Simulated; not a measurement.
# Timings for C5H6N4: r²SCAN, CCSD(T) and more

C5H6N4 (SMILES CCc1nc(C#N)n[nH]1) has 15 atoms, and is taken here as neutral and with spin multiplicity 1. A run at the CCSD(T)/def2-SVP level (156 basis functions) finished in 55 s, on 4 threads of an Arm Neoverse V2. Every run below took under a minute.

Neighbour distances include: N–N 1.34 Å, C–N 1.17 to 1.37 Å, C–C 1.43 to 1.53 Å, N–H 1.02 Å. Single points, computed with an electronic-structure code. Hardware for each run: 4 threads of an Arm Neoverse V2.

| Method | Basis | Energy (hartree) | Correlation energy (hartree) | Wall time | Notes |
| --- | --- | --- | --- | --- | --- |
| MP2 | def2-TZVPP (363 functions) | −412.34628 | −1.59395 | 13 s | 9 frozen orbitals |
| CCSD(T) | def2-SVP (156 functions) | −411.69116 | −1.40414 | 55 s | 9 frozen orbitals |

No cost ratio is given, since the runs differ in settings.

Another geometry was used too. Neighbour distances include: N–N 1.33 Å, C–N 1.14 to 1.36 Å, C–C 1.41 to 1.53 Å, N–H 1.01 Å. Single point, computed with an electronic-structure code. Settings: def2-SVP (156 functions); no search from other starts. r²SCAN-D4 took 2.2 s on 4 threads of an Arm Neoverse V2. Result: energy −412.58850 hartree.

The CCSD(T)/def2-SVP run was launched with `dft run input.yaml --threads 4 --pin off --max-ram 7830MiB --events-out events.jsonl --progress --plain --runs-dir runs`.

Each time is the wall time of a single run on a shared host, where other jobs can slow it. The program was a development build of December 2026, and later builds may differ in speed. Unless noted, its times include a search for a lower state from other starts. The results hold for the settings shown, and need not be converged.
